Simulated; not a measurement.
# How long does HSE06 take for NiGa48N48?

The system is a supercell of composition NiGa48N48. A run at the HSE06 level (97 atoms, 1×1×1 shifted k mesh) needed 58 s, on one NVIDIA H100 GPU and 4 threads of an AMD EPYC 7R13 (Zen 3).

Cell: 97 atoms, edges of 11.150, 11.150 and 10.487 Å, angles of 90°, 90° and 120°, 11.64 Å³ per atom. Single points with forces, run with an electronic-structure code. Settings: a 1×1×1 shifted k mesh; no spin polarisation. Each one ran with one NVIDIA H100 GPU and 4 threads of an AMD EPYC 7R13 (Zen 3).
- r²SCAN (plane waves to 500 eV with PAW (an earlier set)): 7.2 s; gap 1.71 eV, largest force 0.239 eV/Å
- HSE06 (plane waves to 420 eV with PAW (an earlier set)): 58 s; gap 2.78 eV, largest force 0.212 eV/Å

No cost ratio is given, since the runs differ in settings.

Each time is the wall time of a single run on a shared host, where other jobs can slow it. Other jobs may have used the GPU too. The times of the program are those of a development build of December 2026. Gaps lie between the cell's highest filled and lowest empty level on the k mesh. The results hold for the settings shown, and need not be converged.
